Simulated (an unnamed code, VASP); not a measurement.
The cost of calculations on CeCoSi

The system is a crystal of composition CeCoSi. A run at the r²SCAN level (6 atoms, 8×8×4 k mesh) needed 33 s in the unnamed code, on 4 threads of an Arm Neoverse V2.

Starting cell: 6 atoms, space group P4/nmm, edges of 4.024, 4.024 and 6.843 Å, angles of 90°, 18.47 Å³ per atom. Relaxation of cell and atoms, run with VASP 6.6.1. Settings: plane waves to 600 eV with PAW (Ce, Co, Si); a 10×10×6 k mesh; no spin polarisation; PBEsol. Result: relaxed volume 17.10 Å³/atom, no gap.

Another cell: 6 atoms, space group P4/nmm, edges of 4.038, 4.038 and 6.829 Å, angles of 90°, 18.56 Å³ per atom. Single point with forces and stress, computed with the unnamed code. Settings: plane waves to 500 eV with PAW; an 8×8×4 k mesh; no spin polarisation. r²SCAN took 33 s on 4 threads of an Arm Neoverse V2. Result: no gap, pressure −2.8 GPa, largest force 0.257 eV/Å.

The r²SCAN run was launched with:
    dft run input.yaml --threads 4 --pin off --max-ram 7168MiB --backend cpu --events-out ev --progress --plain --runs-dir out

Each time is the wall time of a single run on a shared host, where other jobs can slow it. The times of the unnamed code are those of a development build of December 2026. The results hold for the settings shown, and need not be converged.
